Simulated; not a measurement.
# Sn2S3 at 8 levels of theory: results, times and hardware

Sn2S3 has 5 atoms, and is taken here as neutral and with spin multiplicity 1. A run at the CCSD(T)/def2-TZVP level (211 basis functions) finished in 3.4 min, on 4 threads of an Arm Neoverse V1, building on an earlier run. Every run below took under five minutes.

Neighbour distances: Sn–S 2.45 to 2.46 Å, S–S 2.08 Å. Single points, run with an electronic-structure code. Settings: no search from other starts. Hardware for each run: 4 threads of an Arm Neoverse V1.

| Method | Basis | Energy (hartree) | Correlation energy (hartree) | HOMO–LUMO gap (eV) | Dipole (D) | Wall time | Notes |
| --- | --- | --- | --- | --- | --- | --- | --- |
| PBE-D4 | def2-TZVP (211 functions) | −1622.90649 | – | 2.37 | 1.19 | 3.5 s | core potential; started from an earlier run; also forces |
| r²SCAN-D4 | def2-TZVP (211 functions) | −1623.47713 | – | 2.60 | – | 8.5 s | core potential; started from an earlier run |
| HF | STO-3G (81 functions) | −13106.22916 | – | 8.65 | – | 1.1 s |  |
| CAM-B3LYP-D4 | def2-TZVP (211 functions) | −1623.38416 | – | 5.85 | – | 6.5 s | core potential; started from an earlier run |
| LC-ωPBE | def2-TZVP (211 functions) | −1623.06106 | – | 7.95 | – | 4.5 s | core potential; started from an earlier run |
| PBE0-D4 | def2-TZVP (211 functions) | −1622.99839 | – | 3.88 | – | 6.5 s | core potential; started from an earlier run |
| RPA@PBE | def2-TZVP (211 functions) | −1621.05646 | −1.65755 | – | – | 8.0 s | 23 frozen orbitals; core potential; started from an earlier run |
| CCSD(T) | def2-TZVP (211 functions) | −1620.66742 | −1.18186 | – | – | 3.4 min | 23 frozen orbitals; core potential; started from an earlier run |

No ratio to PBE-D4/def2-TZVP is drawn for the higher levels, since the runs differ in settings.

The CCSD(T)/def2-TZVP run was launched with `dft run in.yaml --threads 4 --pin off --events-out ev --progress --plain --max-ram 4787MiB`.

Each time is the wall time of a single run on a host shared with other jobs, which makes it rough. The program was a development build of December 2026, and later builds may differ in speed. Results belong to these settings; their convergence is not shown here.
